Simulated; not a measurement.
# GaSiNH6Cl: results and run times by method

GaSiNH6Cl has 10 atoms, and is taken here with a charge of +1 and with spin multiplicity 1. A run at the CCSD(T)/def2-SVP level (112 basis functions) finished in 7.2 s, on 2 threads of an Intel Xeon Platinum 8488C (Sapphire Rapids). Every run below took under ten seconds.

Neighbour distances: Ga–N 2.33 Å, Si–Cl 2.16 Å, Si–H 1.48 Å, N–H 1.03 Å. No bond of normal length joins SiH3Cl and GaNH3, which come within 2.81 Å. Single points, run with an electronic-structure code. Each run used 2 threads of an Intel Xeon Platinum 8488C (Sapphire Rapids).

| Method | Basis | Energy (hartree) | Correlation energy (hartree) | HOMO–LUMO gap (eV) | Wall time | Notes |
| --- | --- | --- | --- | --- | --- | --- |
| PBE0 | def2-TZVPD (234 functions) | −2732.19897 | – | 6.10 | 7.5 s | also forces |
| MP2 | def2-TZVPP (247 functions) | −2730.28329 | −0.74043 | – | 5.4 s | 20 frozen orbitals |
| CCSD(T) | def2-SVP (112 functions) | −2729.63645 | −0.66922 | – | 7.2 s | 20 frozen orbitals |

No ratio to PBE0/def2-TZVPD is drawn for MP2/def2-TZVPP or CCSD(T)/def2-SVP, since the runs differ in settings.

The CCSD(T)/def2-SVP run was launched with `dft run input.yaml --threads 2 --pin off --max-ram 4350MiB --events-out events.jsonl --progress --plain --runs-dir runs`.

Times are wall-clock times, each measured once on a host shared with other jobs, which makes it rough. The times of the program are those of a development build of December 2026. Unless noted, its times include a search for a lower state from other starts. Results belong to these settings; their convergence is not shown here.
